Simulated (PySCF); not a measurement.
C3H7OP at 2 levels of theory: results, times and hardware

C3H7OP (SMILES CP1(=O)CC1) has 12 atoms, and is taken here as neutral and with spin multiplicity 1. An NMR calculation at the PBE0/pcSseg-1 level (127 basis functions) finished in 8.4 s in PySCF, on 1 thread of an Arm Neoverse V1.

Neighbour distances: P–O 1.49 Å, C–P 1.79 to 1.81 Å, C–C 1.56 Å, C–H 1.10 Å. NMR calculations, run with PySCF 2.14.0 (with in-house routines). Settings: density fitting. Each run used 1 thread of an Arm Neoverse V1.

Method    Basis                     Mean C shielding (ppm)  Mean H shielding (ppm)  HOMO–LUMO gap (eV)  Wall time  Notes
PBE0      pcSseg-1 (127 functions)  172.2                   29.74                   8.26                8.4 s      continuum solvent, dimethylsulfoxide
mPW1PW91  pcSseg-2 (285 functions)  170.8                   29.93                   7.30                32 s

No cost ratio is given, since the runs differ in settings.

Each time is the wall time of a single run on a host shared with other jobs, which makes it rough. Results belong to these settings; their convergence is not shown here.
